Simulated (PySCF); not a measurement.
# Timings for C4H5NO: PBE, PBE0 and more

C4H5NO (SMILES C#CC(=O)NC) has 11 atoms, and is taken here as neutral and with spin multiplicity 1. An NMR calculation at the PBE0/aug-pcSseg-1 level (201 basis functions) took 14 s in PySCF, on 1 thread of an Arm Neoverse V2. Every run below took under a minute.

Neighbour distances include: C–O 1.21 Å, C–N 1.36 to 1.44 Å, C–C 1.20 to 1.45 Å, N–H 1.01 Å. NMR calculations, run with PySCF 2.14.0 (with in-house routines). Settings: density fitting. Each one ran with 1 thread of an Arm Neoverse V2.

| Method | Basis | Mean C shielding (ppm) | Mean H shielding (ppm) | HOMO–LUMO gap (eV) | Wall time |
| --- | --- | --- | --- | --- | --- |
| PBE | pcSseg-1 (127 functions) | 99.7 | 28.38 | 4.40 | 12 s |
| LC-ωPBE | pcSseg-1 (127 functions) | 101.9 | 28.54 | 11.83 | 13 s |
| PBE0 | aug-pcSseg-1 (201 functions) | 100.5 | 28.27 | 6.74 | 14 s |

At the same numerical settings on the same kind of machine, LC-ωPBE/pcSseg-1 took about 1.1 times as long as PBE/pcSseg-1. No ratio to PBE/pcSseg-1 is drawn for PBE0/aug-pcSseg-1, since the runs differ in settings.

Times are wall-clock times, each measured once on a host shared with other jobs, which makes it rough. The results hold for the settings shown, and need not be converged.
